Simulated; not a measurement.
La3H7O8: results and run times by method

La3H7O8 has 18 atoms, and is taken here with a charge of −1 and with spin multiplicity 2. A run at the PBE0-D4/def2-TZVP level (410 basis functions) needed 53 s, on 4 threads of an Intel Xeon Platinum 8488C (Sapphire Rapids).

Neighbour distances: La–La 3.44 to 3.91 Å, La–O 2.23 to 2.52 Å, O–H 0.97 to 0.98 Å. Single points, run with an electronic-structure code. Settings: def2-TZVP (410 functions); unrestricted; no search from other starts; core potential. Each run used 4 threads of an Intel Xeon Platinum 8488C (Sapphire Rapids).

Method   Energy (hartree)  Wall time  Notes
PBE-D4   −701.14620        25 s       started from an earlier run
PBE0-D4  −701.05389        53 s

No ratio is drawn from the two times, since the runs differ in settings. The highest filled level lies above zero in at least one run, where the extra charge is then held only by the finite basis.

The PBE0-D4 run was launched with:
    dft run in.yaml --threads 4 --pin off --events-out ev --progress --plain --max-ram 6963MiB

Each time is the wall time of a single run on a shared host, where other jobs can slow it. The program was a development build of December 2026, and later builds may differ in speed. Results belong to these settings; their convergence is not shown here.
